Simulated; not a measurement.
# The cost of calculations on Mo17S36

The system is a supercell of composition Mo17S36 with a charge of −1 per cell. A run at the HSE06 level (53 atoms, 1×1×1 shifted k mesh) needed 89 s, on one NVIDIA H100 GPU and 2 threads of an AMD EPYC 7R13 (Zen 3), building on an earlier run.

Cell: 53 atoms, edges of 9.367, 9.367 and 12.083 Å, angles of 90°, 90° and 120°, 17.32 Å³ per atom. Single points with forces, computed with an electronic-structure code. Settings: a 1×1×1 shifted k mesh; spin-polarised; total moment held. Hardware for each run: one NVIDIA H100 GPU and 2 threads of an AMD EPYC 7R13 (Zen 3).

| Method | Basis | Gap (eV) | Largest force (eV/Å) | Net moment (μB) | Wall time | Notes |
| --- | --- | --- | --- | --- | --- | --- |
| PBE | PAW (an earlier set), 550 eV | 0.21 | 0.026 | 3.00 | 11 s |  |
| r²SCAN | PAW (an earlier set), 500 eV | 0.39 | 0.230 | 3.00 | 15 s |  |
| HSE06 | PAW (an earlier set), 420 eV | – | 0.585 | – | 89 s | started from an earlier run; also populations, field gradients and analysis of states |

No ratio to PBE is drawn for r²SCAN or HSE06, since the runs differ in settings. At one k point in this cell, the results of HSE06 may be off.

Times are wall-clock times, each measured once on a host shared with other jobs, which makes it rough. Other jobs may have used the GPU too. The program was a development build of December 2026, and later builds may differ in speed. With spin, its times can include a search for a lower state. Gaps lie between the cell's highest filled and lowest empty level on the k mesh. The 1×1×1 mesh is coarse, and a denser one would cost more. Results belong to these settings; their convergence is not shown here.
